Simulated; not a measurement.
C6H4 at 8 levels of theory: results, times and hardware

C6H4 has 10 atoms, and is taken here with a charge of +1 and with spin multiplicity 2. A run at the CCSD(T)/def2-TZVP level (210 basis functions) needed 6.7 min, on 4 threads of an Arm Neoverse V1.

Neighbour distances: C–C 1.25 to 1.43 Å, C–H 1.08 to 1.09 Å. Single points, run with an electronic-structure code. Settings: unrestricted. Hardware for each run: 4 threads of an Arm Neoverse V2.

Method     Basis                     Energy (hartree)  Wall time  Notes
LDA        def2-TZVPP                −228.51824        2.5 s
PBE-D4     def2-TZVPP                −230.36712        5.2 s
r²SCAN-D4  def2-TZVPP                −230.52042        17 s
B3LYP-D4   def2-TZVPP                −230.66977        9.9 s
PBE0-D4    def2-SVP (104 functions)  −230.12406        3.4 s
ωB97M-V    def2-TZVPP                −230.55698        29 s
B2PLYP     def2-TZVPP                −230.44594        43 s       6 frozen orbitals

No ratio to PBE-D4/def2-TZVPP is drawn for the higher levels, because of different settings or searches for a lower state.

Another geometry was used too. Neighbour distances: C–C 1.24 to 1.40 Å, C–H 1.08 to 1.09 Å. Single points, computed with an electronic-structure code. Each one ran with 4 threads of an Arm Neoverse V1.

Method   Basis                      Energy (hartree)  Correlation energy (hartree)  Wall time  Notes
PBE-D4   def2-TZVPP                 −230.35405        –                             61 s       restricted open-shell; also forces
CCSD(T)  def2-TZVP (210 functions)  −230.19102        −0.91682                      6.7 min    6 frozen orbitals; unrestricted; no search from other starts; scalar-relativistic

No ratio is drawn from the two times, since the runs differ in settings. ⟨S²⟩ of the unrestricted determinant reaches 1.59, against 0.75 for a pure spin state. The T1 diagnostic reaches 0.057, so coupled cluster is less dependable here than usual.

The CCSD(T)/def2-TZVP run was launched with:
    dft run in.yaml --threads 4 --pin off --events-out ev --progress --plain --max-ram 10444MiB

Times are wall-clock times, each measured once on a shared host, where other jobs can slow it. The times of the program are those of a development build of December 2026. Unless noted, its times include a search for a lower state from other starts. Results belong to these settings; their convergence is not shown here.
